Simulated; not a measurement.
# Ga2O3 at 2 levels of theory: results, times and hardware

The system is a crystal of composition Ga2O3. A run at the r²SCAN level (5 atoms, 12×12×12 k mesh) finished in 3.3 min, on 1 thread of an Arm Neoverse V2. Every run below took under five minutes.

Cell: 5 atoms, space group Immm, edges of 5.250 Å, angles of 147.5°, 136.1° and 55.7°, 10.71 Å³ per atom. Single points, computed with an electronic-structure code. Settings: a 12×12×12 k mesh; no spin polarisation. Each run used 1 thread of an Arm Neoverse V2.
- PBE (plane waves to 420 eV with PAW; started from an earlier run; also analysis of states): 14 s; gap 2.08 eV
- r²SCAN (plane waves to 500 eV with PAW; also forces, stress, bands on a path, DOS, Bader charges, populations and fields on a grid): 3.3 min; gap 2.72 eV, pressure −8.6 GPa, largest force 0.212 eV/Å

No cost ratio is given, since the runs differ in settings.

The r²SCAN run was launched with `dft run input.yaml --threads 1 --pin off --max-ram 2560MiB --backend cpu --events-out ev --progress --plain --runs-dir out`.

Times are wall-clock times, each measured once on a shared host, where other jobs can slow it. The program was a development build of December 2026, and later builds may differ in speed. Gaps are read on the k mesh, which can miss the band edges. The results hold for the settings shown, and need not be converged.
